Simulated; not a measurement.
# C4H9FO: results and run times by method

C4H9FO (SMILES CC(F)CCO) has 15 atoms, and is taken here as neutral and with spin multiplicity 1. A run at the CCSD(T)/def2-SVP level (129 basis functions) needed 33 s, on 2 threads of an Arm Neoverse V2.

Neighbour distances include: C–F 1.41 Å, C–O 1.41 Å, C–C 1.51 to 1.53 Å, O–H 0.97 Å. Single points, computed with an electronic-structure code. Each run used 2 threads of an Arm Neoverse V2.
- MP2 (def2-TZVPP, 312 functions; 6 frozen orbitals): 9.6 s; energy −332.33127 hartree, correlation energy −1.18580 hartree
- CCSD(T) (def2-SVP, 129 functions; 6 frozen orbitals): 33 s; energy −331.78315 hartree, correlation energy −1.02672 hartree

No cost ratio is given, since the runs differ in settings.

Another geometry was used too. Neighbour distances include: C–F 1.38 Å, C–O 1.41 Å, C–C 1.52 to 1.53 Å, O–H 0.96 Å. Single point, computed with an electronic-structure code. Settings: def2-SVP (129 functions); no search from other starts. r²SCAN-D4 took 2.3 s on 2 threads of an Arm Neoverse V2. Result: energy −332.47082 hartree.

The CCSD(T)/def2-SVP run was launched with `dft run input.yaml --threads 2 --pin off --max-ram 4350MiB --events-out events.jsonl --progress --plain --runs-dir runs`.

Each time is the wall time of a single run on a shared host, where other jobs can slow it. The times of the program are those of a development build of December 2026. Unless noted, its times include a search for a lower state from other starts. Results belong to these settings; their convergence is not shown here.
